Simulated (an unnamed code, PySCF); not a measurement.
# The cost of calculations on C2H2N2Sn

C2H2N2Sn (SMILES N#[C][SnH2][C]#N) has 7 atoms, and is taken here as neutral and with spin multiplicity 1. A run at the CCSD(T)/def2-QZVPP level (370 basis functions) took 16 s in the unnamed code, on one NVIDIA H100 GPU and 2 threads of an AMD EPYC 7R13 (Zen 3).

Neighbour distances: Sn–C 2.10 Å, C–N 1.15 Å, Sn–H 1.69 Å. Single points, run with the unnamed code. Settings: core potential.

| Method | Basis | Energy (hartree) | Correlation energy (hartree) | HOMO–LUMO gap (eV) | Dipole (D) | Wall time | Hardware | Notes |
| --- | --- | --- | --- | --- | --- | --- | --- | --- |
| BLYP-D4 | def2-TZVPP (202 functions) | −401.15554 | – | 6.52 | – | 2.0 s | 2 threads, AMD EPYC 7R13 (Zen 3) |  |
| revPBE-D4 | def2-TZVPP (202 functions) | −401.24861 | – | 6.57 | – | 2.1 s | 2 threads, AMD EPYC 7R13 (Zen 3) |  |
| B97M-V | def2-TZVPP (202 functions) | −401.22508 | – | 7.07 | – | 7.0 s | 2 threads, AMD EPYC 7R13 (Zen 3) |  |
| r²SCAN-D4 | def2-TZVPP (202 functions) | −401.20946 | – | 7.09 | 4.66 | 4.2 s | 2 threads, AMD EPYC 7R13 (Zen 3) | also forces |
| HSE06-D4 | def2-TZVPP (202 functions) | −401.00810 | – | 8.03 | – | 2.9 s | 2 threads, AMD EPYC 7R13 (Zen 3) |  |
| PBE0-D4 | def2-TZVPP (202 functions) | −401.01965 | – | 8.81 | – | 2.7 s | 2 threads, AMD EPYC 7R13 (Zen 3) |  |
| ωB97X-V | def2-TZVPP (202 functions) | −401.16252 | – | 13.18 | – | 7.0 s | 2 threads, AMD EPYC 7R13 (Zen 3) |  |
| B2PLYP | def2-TZVPP (202 functions) | −400.89348 | – | – | – | 5.5 s | 2 threads, AMD EPYC 7R13 (Zen 3) | 8 frozen orbitals |
| RPA@PBE | def2-TZVPP (202 functions) | −400.62144 | −1.48648 | – | – | 4.5 s | 2 threads, AMD EPYC 7R13 (Zen 3) | 8 frozen orbitals |
| CCSD(T) | def2-TZVPP (202 functions) | −400.23315 | −1.03887 | – | – | 4.6 s | 1 × NVIDIA H100 + 2 threads, AMD EPYC 7R13 (Zen 3) | 8 frozen orbitals |
| CCSD(T) | def2-QZVPP (370 functions) | −400.46963 | −1.26667 | – | – | 16 s | 1 × NVIDIA H100 + 2 threads, AMD EPYC 7R13 (Zen 3) | 8 frozen orbitals |

With matching settings and hardware, PBE0-D4/def2-TZVPP took about 1.3 times as long as BLYP-D4/def2-TZVPP, B2PLYP/def2-TZVPP about 2.7 times and RPA@PBE/def2-TZVPP about 2.2 times. No ratio to BLYP-D4/def2-TZVPP is drawn for r²SCAN-D4/def2-TZVPP, CCSD(T)/def2-TZVPP or CCSD(T)/def2-QZVPP, since the runs differ in hardware or settings.

Neighbour distances: Sn–C 2.10 Å, C–N 1.15 Å, Sn–H 1.69 Å. Single points with forces, run with PySCF 2.14.0. Settings: core potential. Hardware for each run: 1 thread of an Intel Xeon at 2.7 GHz.

| Method | Basis | Energy (hartree) | HOMO–LUMO gap (eV) | Dipole (D) |
| --- | --- | --- | --- | --- |
| r²SCAN | def2-TZVP (186 functions) | −401.20755 | 7.10 | 4.66 |
| HF | def2-SVP (92 functions) | −398.96023 | 15.01 | 4.88 |
| PBE0 | def2-SVP (92 functions) | −400.78823 | 8.89 | 4.55 |

The CCSD(T)/def2-QZVPP run was launched with `dft run in.yaml --threads 2 --pin off --events-out ev --progress --plain --max-ram 22528MiB --backend cuda --devices 0, --max-vram 18GiB`.

Times are wall-clock times, each measured once on a host shared with other jobs, which makes it rough. Other jobs may have used the GPU too. The times of the unnamed code are those of a development build of December 2026. Unless noted, its times include a search for a lower state from other starts. Results belong to these settings; their convergence is not shown here.
